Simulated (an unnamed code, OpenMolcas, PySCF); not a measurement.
# GeH2ClF at 11 levels of theory: results, times and hardware

GeH2ClF (SMILES [F][GeH2][Cl]) has 5 atoms, and is taken here as neutral and with spin multiplicity 3, which need not be its ground state. A run at the CCSD(T)/aug-cc-pVDZ level (104 basis functions) finished in 5.8 min in the unnamed code, on 1 thread of an Arm Neoverse V1.

Neighbour distances: Ge–Cl 2.13 Å, Ge–F 1.73 Å, Ge–H 1.53 Å. Single points, computed with the unnamed code. Settings: aug-cc-pVDZ (104 functions); unrestricted. Each one ran with 1 thread of an Arm Neoverse V1.

| Method | Energy (hartree) | Correlation energy (hartree) | Wall time | Notes |
| --- | --- | --- | --- | --- |
| PBE | −2637.47475 | – | 33 s |  |
| SVWN5 | −2632.79622 | – | 18 s |  |
| r²SCAN | −2637.98374 | – | 1.7 min |  |
| HF | −2635.27141 | – | 59 s |  |
| B3LYP | −2638.12557 | – | 40 s |  |
| BHLYP | −2637.99335 | – | 51 s |  |
| CAM-B3LYP | −2638.16441 | – | 60 s |  |
| B2PLYP | −2637.43313 | – | 60 s | 15 frozen orbitals |
| MP2 | −2635.73559 | −0.46417 | 63 s | 15 frozen orbitals |
| CCSD(T) | −2635.78732 | −0.51591 | 5.8 min | 15 frozen orbitals |

No ratio to PBE is drawn for the higher levels, because of different settings or searches for a lower state. MP2 gives 90 % of the correlation energy of CCSD(T).

The geometry is the same as above. Single points, computed with PySCF 2.14.0. Settings: aug-cc-pVDZ (104 functions); unrestricted. Hardware for each run: 1 thread of an Arm Neoverse V1.

| Method | Energy (hartree) | Dipole (D) | Notes |
| --- | --- | --- | --- |
| revPBE | −2637.79503 | 1.18 |  |
| r²SCAN | −2637.98374 | 1.48 |  |
| B3LYP | −2638.12557 | 1.71 |  |
| B2PLYP | −2637.43313 | – | 15 frozen orbitals |

The geometry is the same as above. Single points, computed with OpenMolcas 26.06. Settings: aug-cc-pVDZ (104 functions); unrestricted. Hardware for each run: 1 thread of an AMD EPYC 7R43 (Zen 3).

| Method | Energy (hartree) | Dipole (D) |
| --- | --- | --- |
| PBE | −2637.47474 | 1.20 |
| r²SCAN | −2637.98367 | 1.48 |
| HF | −2635.27141 | 3.22 |
| B3LYP | −2638.12556 | 1.71 |

The CCSD(T) run was launched with `dft run job.yaml --threads 1 --pin off --max-ram 3480MiB --events-out events.jsonl --progress --plain --runs-dir runs`.

Times are wall-clock times, each measured once on a host shared with other jobs, which makes it rough. The unnamed code was a development build of December 2026, and later builds may differ in speed. Unless noted, its times include a search for a lower state from other starts. Results belong to these settings; their convergence is not shown here.
